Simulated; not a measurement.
C6H9ClO: results and run times by method

C6H9ClO (SMILES O=CC1CCC(Cl)C1) has 17 atoms, and is taken here as neutral and with spin multiplicity 1. A run at the CCSD(T)/def2-SVP level (161 basis functions) needed 48 s, on 2 threads of an Intel Xeon Gold 6455B (Sapphire Rapids). Every run below took under a minute.

Neighbour distances: C–Cl 1.81 Å, C–O 1.20 Å, C–C 1.51 to 1.55 Å, C–H 1.10 to 1.12 Å. Single points, run with an electronic-structure code. Each run used 2 threads of an Intel Xeon Gold 6455B (Sapphire Rapids).

Method   Basis                       Energy (hartree)  Correlation energy (hartree)  Wall time  Notes
MP2      def2-TZVPP (385 functions)  −768.35727        −1.42249                      15 s       12 frozen orbitals
CCSD(T)  def2-SVP (161 functions)    −767.68522        −1.25242                      48 s       12 frozen orbitals

No ratio is drawn from the two times, since the runs differ in settings.

Another geometry was used too. Neighbour distances: C–Cl 1.79 Å, C–O 1.20 Å, C–C 1.51 to 1.54 Å, C–H 1.09 to 1.11 Å. Single point, computed with an electronic-structure code. Settings: def2-SVP (161 functions); no search from other starts. r²SCAN-D4 took 2.1 s on 2 threads of an Intel Xeon Gold 6455B (Sapphire Rapids). Result: energy −768.89810 hartree, HOMO–LUMO gap 4.59 eV.

The CCSD(T)/def2-SVP run was launched with:
    dft run input.yaml --threads 2 --pin off --max-ram 5220MiB --events-out events.jsonl --progress --plain --runs-dir runs

Each time is the wall time of a single run on a shared host, where other jobs can slow it. The times of the program are those of a development build of December 2026. Unless noted, its times include a search for a lower state from other starts. The results hold for the settings shown, and need not be converged.
